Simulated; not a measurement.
Cu2Al3: results and run times by method

Cu2Al3 has 5 atoms, and is taken here as neutral and with spin multiplicity 4, which need not be its ground state. A run at the CCSD(T)/def2-SVP level (116 basis functions) needed 16 s, on 4 threads of an Arm Neoverse V2, building on an earlier run. Every run below took under a minute.

Neighbour distances: Cu–Cu 3.01 Å, Cu–Al 2.40 to 2.43 Å, Al–Al 2.70 Å. Single points, run with an electronic-structure code. Settings: unrestricted; no search from other starts; started from an earlier run. Each one ran with 4 threads of an Arm Neoverse V2.

Method     Basis                      Energy (hartree)  Correlation energy (hartree)  Wall time  Notes
PBE-D4     def2-TZVP (201 functions)  −4007.50860       –                             5.5 s
revPBE-D4  def2-TZVP (201 functions)  −4008.04387       –                             5.5 s
r²SCAN-D4  def2-TZVP (201 functions)  −4008.27136       –                             16 s
B3LYP-D4   def2-TZVP (201 functions)  −4008.51362       –                             9.5 s
PBE0-D4    def2-TZVP (201 functions)  −4007.53582       –                             9.5 s
MP2        def2-TZVP (201 functions)  −4004.66897       −1.10628                      8.5 s      33 frozen orbitals
CCSD(T)    def2-SVP (116 functions)   −4003.67978       −0.82375                      16 s       33 frozen orbitals

No ratio to PBE-D4/def2-TZVP is drawn for the higher levels, because of different settings or a start from an earlier run. ⟨S²⟩ of the unrestricted determinant reaches 4.09, against 3.75 for a pure spin state. The T1 diagnostic reaches 0.046, so coupled cluster is less dependable here than usual.

The CCSD(T)/def2-SVP run was launched with:
    dft run in.yaml --threads 4 --pin off --events-out ev --progress --plain --max-ram 4787MiB

Each time is the wall time of a single run on a host shared with other jobs, which makes it rough. The program was a development build of December 2026, and later builds may differ in speed. The results hold for the settings shown, and need not be converged.
